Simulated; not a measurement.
How long does CCSD(T) take for SiHCl3?

SiHCl3 has 5 atoms, and is taken here with a charge of −1 and with spin multiplicity 2. A run at the CCSD(T)/def2-SVP level (77 basis functions) finished in 8.4 s, on 1 thread of an Arm Neoverse V2. Every run below took under a minute.

Neighbour distances: Si–Cl 2.26 Å, Si–H 1.50 Å. Single points, run with an electronic-structure code. Settings: def2-SVP (77 functions); unrestricted. Each run used 1 thread of an Arm Neoverse V2.

Method   Energy (hartree)  Correlation energy (hartree)  Wall time  Notes
PBE      −1669.60211       –                             2.6 s
SVWN5    −1664.70411       –                             1.3 s
r²SCAN   −1670.21682       –                             8.1 s
HF       −1667.62463       –                             0.99 s
B3LYP    −1670.37701       –                             3.9 s
PBE0-D4  −1669.75286       –                             3.9 s
ωB97M-V  −1670.23300       –                             17 s
B2PLYP   −1669.73851       –                             3.9 s      20 frozen orbitals
MP2      −1668.10753       −0.48290                      1.1 s      20 frozen orbitals
RPA@PBE  −1668.39111       −0.80500                      3.3 s      20 frozen orbitals
CCSD(T)  −1668.16465       −0.54002                      8.4 s      20 frozen orbitals

No ratio to PBE is drawn for the higher levels, because of different settings or searches for a lower state. MP2 gives 89 % of the correlation energy of CCSD(T).

The CCSD(T) run was launched with:
    dft run run.yaml --threads 1 --pin off --max-ram 3480MiB --events-out events.jsonl --progress --plain --runs-dir runs

Times are wall-clock times, each measured once on a shared host, where other jobs can slow it. The program was a development build of December 2026, and later builds may differ in speed. Unless noted, its times include a search for a lower state from other starts. The results hold for the settings shown, and need not be converged.
